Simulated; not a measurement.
# C13H28MoO3 at 3 levels of theory: results, times and hardware

C13H28MoO3 has 45 atoms, and is taken here with a charge of +1 and with spin multiplicity 2. A run at the PBE0-D4/def2-TZVP level (704 basis functions) finished in 19 s, on one NVIDIA H100 GPU and 2 threads of an AMD EPYC 7R13 (Zen 3). Every run below took under a minute.

Neighbour distances include: Mo–O 1.88 Å, Mo–C 1.75 Å, C–O 1.44 Å, C–C 1.53 Å. Single points, run with an electronic-structure code. Settings: def2-TZVP (704 functions); unrestricted; no search from other starts; density fitting; core potential. Each run used one NVIDIA H100 GPU and 2 threads of an AMD EPYC 7R13 (Zen 3).
- BLYP-D4 (started from an earlier run): 15 s; energy −805.97229 hartree
- PBE-D4 (started from an earlier run): 12 s; energy −805.34847 hartree
- PBE0-D4: 19 s; energy −805.34780 hartree

No ratio to PBE-D4 is drawn for PBE0-D4, since the runs differ in settings.

The PBE0-D4 run was launched with `dft run in.yaml --threads 2 --pin off --events-out ev --progress --plain --max-ram 32768MiB --backend cuda --devices 0, --max-vram 18GiB`.

Times are wall-clock times, each measured once on a shared host, where other jobs can slow it. Other jobs may have used the GPU too. The program was a development build of December 2026, and later builds may differ in speed. The results hold for the settings shown, and need not be converged.
